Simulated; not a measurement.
What r²SCAN and CCSD(T) cost for C2H3FZn

C2H3FZn (SMILES C=[CH][Zn][F]) has 7 atoms, and is taken here as neutral and with spin multiplicity 1. A run at the CCSD(T)/def2-TZVP level (159 basis functions) finished in 2.8 min, on 2 threads of an AMD EPYC (Zen 3).

Neighbour distances: Zn–F 1.75 Å, Zn–C 1.92 Å, C–C 1.34 Å, C–H 1.10 Å. Single points, computed with an electronic-structure code. Each one ran with 2 threads of an AMD EPYC (Zen 3).

Method   Basis                       Energy (hartree)  Correlation energy (hartree)  HOMO–LUMO gap (eV)  Dipole (D)  Wall time  Notes
PBE0     def2-TZVPD (192 functions)  −1956.88850       –                             7.20                2.77        13 s       also forces
CCSD(T)  def2-TZVP (159 functions)   −1956.01002       −1.21575                      –                   –           2.8 min    8 frozen orbitals

No cost ratio is given, since the runs differ in settings.

Another geometry was used too. Neighbour distances: Zn–F 1.72 Å, Zn–C 1.97 Å, C–C 1.32 Å, C–H 1.08 Å. Single point, run with an electronic-structure code. Settings: def2-SVP (88 functions); no search from other starts. r²SCAN-D4 took 3.6 s on 2 threads of an AMD EPYC (Zen 3). Result: energy −1956.73297 hartree.

The CCSD(T)/def2-TZVP run was launched with:
    dft run input.yaml --threads 2 --pin off --max-ram 4350MiB --events-out events.jsonl --progress --plain --runs-dir runs

Each time is the wall time of a single run on a host shared with other jobs, which makes it rough. The times of the program are those of a development build of December 2026. Unless noted, its times include a search for a lower state from other starts. Results belong to these settings; their convergence is not shown here.
